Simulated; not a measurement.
# Timings for C3H12BN: r²SCAN and PBE0

C3H12BN (SMILES C[NH2+][BH-](C)C) has 17 atoms, and is taken here as neutral and with spin multiplicity 3, which need not be its ground state. A run at the PBE0/def2-SVPD level (196 basis functions) took 32 s, on 2 threads of an Arm Neoverse V2. Every run below took under a minute.

Neighbour distances include: C–N 1.46 Å, B–N 1.66 Å, B–C 1.62 Å, N–H 1.02 Å. Single point, run with an electronic-structure code. Settings: def2-SVPD (196 functions); unrestricted. PBE0 took 32 s on 2 threads of an Arm Neoverse V2. Result: energy −200.53969 hartree.

Another geometry was used too. Neighbour distances include: C–N 1.46 Å, B–N 1.66 Å, B–C 1.62 to 1.63 Å, N–H 1.02 Å. Single point, run with an electronic-structure code. Settings: def2-SVP (130 functions); unrestricted; no search from other starts. r²SCAN-D4 took 6.6 s on 2 threads of an Arm Neoverse V2. Result: energy −200.62119 hartree.

The PBE0/def2-SVPD run was launched with `dft run input.yaml --threads 2 --pin off --max-ram 6090MiB --events-out events.jsonl --progress --plain --runs-dir runs`.

Times are wall-clock times, each measured once on a host shared with other jobs, which makes it rough. The program was a development build of December 2026, and later builds may differ in speed. Unless noted, its times include a search for a lower state from other starts. Results belong to these settings; their convergence is not shown here.
